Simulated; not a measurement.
H5TeO at 10 levels of theory: results, times and hardware

H5TeO has 7 atoms, and is taken here with a charge of +1 and with spin multiplicity 1. A run at the CCSD(T)/def2-TZVPPD level (184 basis functions) needed 54 s, on 2 threads of an Arm Neoverse V2. Every run below took under a minute.

Neighbour distances: Te–H 1.66 to 2.08 Å, O–H 0.97 to 1.14 Å. Single points, computed with an electronic-structure code. Settings: core potential. Each one ran with 2 threads of an Arm Neoverse V2.

Method     Basis                        Energy (hartree)  Correlation energy (hartree)  HOMO–LUMO gap (eV)  Wall time  Notes
BLYP-D4    def2-TZVPPD (184 functions)  −345.92867        –                             –                   1.9 s
PBE-D4     def2-TZVPPD (184 functions)  −345.90504        –                             –                   1.8 s
B97M-V     def2-TZVPPD (184 functions)  −345.95755        –                             –                   7.0 s
r²SCAN-D4  def2-TZVPPD (184 functions)  −346.05906        –                             –                   3.2 s
HSE06-D4   def2-TZVPPD (184 functions)  −345.91708        –                             –                   2.4 s
PBE0-D4    def2-TZVPPD (184 functions)  −345.92272        –                             7.05                2.1 s
ωB97M-V    def2-TZVPPD (184 functions)  −345.91830        –                             –                   7.0 s
B2PLYP     def2-TZVPPD (184 functions)  −345.76042        –                             –                   4.3 s      5 frozen orbitals
MP2        def2-QZVPPD (322 functions)  −345.45483        −0.92995                      –                   9.0 s      5 frozen orbitals
CCSD(T)    def2-TZVPPD (184 functions)  −345.28591        −0.76621                      –                   54 s       5 frozen orbitals

At the same numerical settings on the same kind of machine, ωB97M-V/def2-TZVPPD took about 3.9 times as long as PBE-D4/def2-TZVPPD, B2PLYP/def2-TZVPPD about 2.4 times and CCSD(T)/def2-TZVPPD about 30 times. No ratio to PBE-D4/def2-TZVPPD is drawn for MP2/def2-QZVPPD, since the runs differ in settings.

The CCSD(T)/def2-TZVPPD run was launched with:
    dft run in.yaml --threads 2 --pin off --events-out ev --progress --plain --max-ram 5222MiB

Each time is the wall time of a single run on a shared host, where other jobs can slow it. The times of the program are those of a development build of December 2026. Unless noted, its times include a search for a lower state from other starts. Results belong to these settings; their convergence is not shown here.
